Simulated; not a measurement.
# CH3BNaSe: results and run times by method

CH3BNaSe (SMILES C=B[Se][NaH-]) has 7 atoms, and is taken here with a charge of −1 and with spin multiplicity 1. A run at the r²SCAN-D4/def2-SVPD level (123 basis functions) finished in 3.3 s, on 2 threads of an Arm Neoverse V1. Every run below took under ten seconds.

Neighbour distances include: Na–Se 2.79 Å, B–Se 1.81 Å, B–C 1.40 Å, Na–H 1.61 Å. Single points, run with an electronic-structure code. Each one ran with 2 threads of an Arm Neoverse V1.
- r²SCAN-D4 (def2-SVPD, 123 functions; no search from other starts): 3.3 s; energy −2628.16559 hartree
- HF (STO-3G, 40 functions): 0.18 s; energy −2596.73377 hartree

No ratio is drawn from the two times, since the runs differ in settings.

The r²SCAN-D4/def2-SVPD run was launched with `dft run input.yaml --threads 2 --pin off --max-ram 4350MiB --events-out events.jsonl --progress --plain --runs-dir runs`.

Times are wall-clock times, each measured once on a host shared with other jobs, which makes it rough. The program was a development build of December 2026, and later builds may differ in speed. Unless noted, its times include a search for a lower state from other starts. Results belong to these settings; their convergence is not shown here.
